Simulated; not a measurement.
The cost of calculations on C2H6BrNSi

C2H6BrNSi has 11 atoms, and is taken here with a charge of +1 and with spin multiplicity 2. A run at the ωB97/pcseg-2 level (251 basis functions) finished in 52 s, on 4 threads of an Arm Neoverse V2. Every run below took under a minute.

Neighbour distances: Si–Br 2.29 Å, Si–N 1.71 Å, C–N 1.44 to 1.45 Å, C–H 1.09 to 1.10 Å. Single points with forces, computed with an electronic-structure code. Settings: pcseg-2 (251 functions); unrestricted. Hardware for each run: 4 threads of an Arm Neoverse V2.

Method  Energy (hartree)  Wall time
r²SCAN  −2997.92426       21 s
ωB97    −2998.15825       52 s

No cost ratio is given, because of searches for a lower state.

The ωB97 run was launched with:
    dft run in.yaml --threads 4 --pin off --events-out ev --progress --plain --max-ram 10444MiB

Times are wall-clock times, each measured once on a shared host, where other jobs can slow it. The times of the program are those of a development build of December 2026. Unless noted, its times include a search for a lower state from other starts. Results belong to these settings; their convergence is not shown here.
